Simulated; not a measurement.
# Ti2Nb2Te3: results and run times by method

The system is a crystal of composition Ti2Nb2Te3. A run at the r²SCAN level (7 atoms, 12×12×4 k mesh) finished in 2.1 min, on 1 thread of an Intel Xeon at 2.5 GHz (Skylake/Cascade Lake). Every run below took under ten minutes.

Cell: 7 atoms, space group P-3m1, edges of 3.584, 3.584 and 13.445 Å, angles of 90°, 90° and 120°, 21.36 Å³ per atom. Single points with forces and stress, computed with an electronic-structure code. Settings: a 12×12×4 k mesh; no spin polarisation. Hardware for each run: 1 thread of an Intel Xeon at 2.5 GHz (Skylake/Cascade Lake).

| Method | Basis | Gap (eV) | Pressure (GPa) | Largest force (eV/Å) | Wall time | Notes |
| --- | --- | --- | --- | --- | --- | --- |
| PBE | PAW, 420 eV | none | 0.0 | 0.003 | 5.3 min | also bands on a path, DOS, Bader charges, populations and fields on a grid |
| r²SCAN | PAW, 500 eV | none | −0.5 | 0.078 | 2.1 min |  |

No cost ratio is given, since the runs differ in settings.

The r²SCAN run was launched with `dft run input.yaml --threads 1 --pin off --max-ram 2560MiB --backend cpu --events-out ev --progress --plain --runs-dir out`.

Each time is the wall time of a single run on a shared host, where other jobs can slow it. The program was a development build of December 2026, and later builds may differ in speed. Results belong to these settings; their convergence is not shown here.
